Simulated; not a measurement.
# What r²SCAN and CCSD(T) cost for GeSi2H6F2

GeSi2H6F2 (SMILES F[SiH](F)[SiH2][GeH3]) has 11 atoms, and is taken here as neutral and with spin multiplicity 1. A run at the CCSD(T)/def2-SVP level (126 basis functions) finished in 30 s, on 2 threads of an Intel Xeon Platinum 8259CL (Cascade Lake). Every run below took under a minute.

Neighbour distances include: Ge–Si 2.38 Å, Si–Si 2.33 Å, Si–F 1.62 Å, Ge–H 1.54 Å. Single points, computed with an electronic-structure code. Each one ran with 2 threads of an Intel Xeon Platinum 8259CL (Cascade Lake).

| Method | Basis | Energy (hartree) | Correlation energy (hartree) | Wall time | Notes |
| --- | --- | --- | --- | --- | --- |
| MP2 | def2-TZVPP (278 functions) | −2856.85455 | −1.00565 | 16 s | 21 frozen orbitals |
| CCSD(T) | def2-SVP (126 functions) | −2855.97243 | −0.86279 | 30 s | 21 frozen orbitals |

No cost ratio is given, since the runs differ in settings.

Another geometry was used too. Neighbour distances include: Ge–Si 2.35 Å, Si–Si 2.30 Å, Si–F 1.60 Å, Ge–H 1.50 Å. Single point, computed with an electronic-structure code. Settings: def2-SVP (126 functions); no search from other starts. r²SCAN-D4 took 3.3 s on 2 threads of an Intel Xeon Platinum 8259CL (Cascade Lake). Result: energy −2858.64229 hartree, HOMO–LUMO gap 6.27 eV.

The CCSD(T)/def2-SVP run was launched with `dft run input.yaml --threads 2 --pin off --max-ram 6090MiB --events-out events.jsonl --progress --plain --runs-dir runs`.

Each time is the wall time of a single run on a shared host, where other jobs can slow it. The program was a development build of December 2026, and later builds may differ in speed. Unless noted, its times include a search for a lower state from other starts. The results hold for the settings shown, and need not be converged.
